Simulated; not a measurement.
CH3ClSn: results and run times by method

CH3ClSn has 6 atoms, and is taken here as neutral and with spin multiplicity 1. A run at the r²SCAN-D4/def2-SVP level (73 basis functions) needed 1.9 s, on 2 threads of an Intel Xeon at 2.5 GHz (Skylake/Cascade Lake). Every run below took under ten seconds.

Neighbour distances: Sn–C 1.87 Å, Cl–H 1.28 Å. No bond of normal length joins CSn, HCl, H and H, which come within 0.79 Å. Single points, run with an electronic-structure code. Hardware for each run: 2 threads of an Intel Xeon at 2.5 GHz (Skylake/Cascade Lake).

Method     Basis                    Energy (hartree)  Wall time  Notes
r²SCAN-D4  def2-SVP (73 functions)  −713.97997        1.9 s      no search from other starts; core potential
HF         STO-3G (44 functions)    −6456.62040       3.0 s

No ratio is drawn from the two times, since the runs differ in settings.

The r²SCAN-D4/def2-SVP run was launched with:
    dft run input.yaml --threads 2 --pin off --max-ram 4350MiB --events-out events.jsonl --progress --plain --runs-dir runs

Times are wall-clock times, each measured once on a host shared with other jobs, which makes it rough. The times of the program are those of a development build of December 2026. Unless noted, its times include a search for a lower state from other starts. The results hold for the settings shown, and need not be converged.
